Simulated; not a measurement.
# The cost of calculations on C3H3O

C3H3O (SMILES [CH]=C=CO) has 7 atoms, and is taken here as neutral and with spin multiplicity 2. A geometry optimisation at the CAM-B3LYP-D4/def2-SVP level (71 basis functions) finished in 19 s, on 2 threads of an Intel Xeon Platinum 8488C (Sapphire Rapids). Every run below took under a minute.

Neighbour distances: C–O 1.37 Å, C–C 1.22 to 1.36 Å, O–H 0.96 Å, C–H 1.05 to 1.08 Å. Single points, computed with an electronic-structure code. Settings: unrestricted. Each run used 1 thread of an Arm Neoverse V2.

| Method | Basis | Energy (hartree) | Wall time | Notes |
| --- | --- | --- | --- | --- |
| r²SCAN-D4 | def2-SVP (71 functions) | −190.96820 | 2.6 s | no search from other starts |
| HF | STO-3G (23 functions) | −187.65743 | 0.12 s |  |

No cost ratio is given, since the runs differ in settings. ⟨S²⟩ of the unrestricted determinant reaches 1.12, against 0.75 for a pure spin state.

Neighbour distances at the start: C–O 1.28 Å, C–C 1.14 to 1.45 Å, O–H 0.99 Å, C–H 1.13 Å. Geometry optimisation, computed with an electronic-structure code. Settings: def2-SVP (71 functions); unrestricted. CAM-B3LYP-D4 took 19 s on 2 threads of an Intel Xeon Platinum 8488C (Sapphire Rapids). Result: energy −190.98677 hartree, dipole 1.98 D.

The CAM-B3LYP-D4/def2-SVP run was launched with `dft run input.yaml --threads 2 --pin off --max-ram 3072MiB --backend cpu --events-out ev --progress --plain --runs-dir out`.

Times are wall-clock times, each measured once on a shared host, where other jobs can slow it. The program was a development build of December 2026, and later builds may differ in speed. Unless noted, its times include a search for a lower state from other starts. Results belong to these settings; their convergence is not shown here.
